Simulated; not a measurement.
# What HF and r²SCAN cost for C2HLiN

C2HLiN (SMILES [Li-]1[c]2[cH+][n+]21) has 5 atoms, and is taken here with a charge of +1 and with spin multiplicity 1. A run at the r²SCAN-D4/def2-SVP level (56 basis functions) needed 0.81 s, on 1 thread of an Intel Xeon 6975P-C (Granite Rapids). Every run below took under ten seconds.

Neighbour distances include: C–N 1.30 to 1.37 Å, C–C 1.39 Å, Li–N 2.11 Å, Li–C 2.06 Å. Single points, computed with an electronic-structure code. Hardware for each run: 1 thread of an Intel Xeon 6975P-C (Granite Rapids).

| Method | Basis | Energy (hartree) | HOMO–LUMO gap (eV) | Wall time | Notes |
| --- | --- | --- | --- | --- | --- |
| r²SCAN-D4 | def2-SVP (56 functions) | −138.54423 | 4.06 | 0.81 s | no search from other starts |
| HF | STO-3G (21 functions) | −136.16836 | – | 0.12 s |  |

No ratio is drawn from the two times, since the runs differ in settings.

The r²SCAN-D4/def2-SVP run was launched with `dft run input.yaml --threads 1 --pin off --max-ram 2610MiB --events-out events.jsonl --progress --plain --runs-dir runs`.

Each time is the wall time of a single run on a host shared with other jobs, which makes it rough. The times of the program are those of a development build of December 2026. Unless noted, its times include a search for a lower state from other starts. The results hold for the settings shown, and need not be converged.
